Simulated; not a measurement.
# What HF and r²SCAN cost for CH7BGaGeLi

CH7BGaGeLi has 12 atoms, and is taken here as neutral and with spin multiplicity 1. A run at the r²SCAN-D4/def2-SVP level (136 basis functions) needed 10 s, on 2 threads of an AMD EPYC (Zen 3). Every run below took under a minute.

Neighbour distances include: Ga–C 2.21 Å, Li–Ge 2.77 Å, B–C 1.50 Å, Li–C 2.20 Å. Single points, computed with an electronic-structure code. Hardware for each run: 2 threads of an AMD EPYC (Zen 3).
- r²SCAN-D4 (def2-SVP, 136 functions; no search from other starts): 10 s; energy −4075.84752 hartree
- HF (STO-3G, 58 functions): 11 s; energy −4025.65076 hartree

No ratio is drawn from the two times, since the runs differ in settings.

The r²SCAN-D4/def2-SVP run was launched with `dft run input.yaml --threads 2 --pin off --max-ram 4350MiB --events-out events.jsonl --progress --plain --runs-dir runs`.

Times are wall-clock times, each measured once on a shared host, where other jobs can slow it. The program was a development build of December 2026, and later builds may differ in speed. Unless noted, its times include a search for a lower state from other starts. Results belong to these settings; their convergence is not shown here.
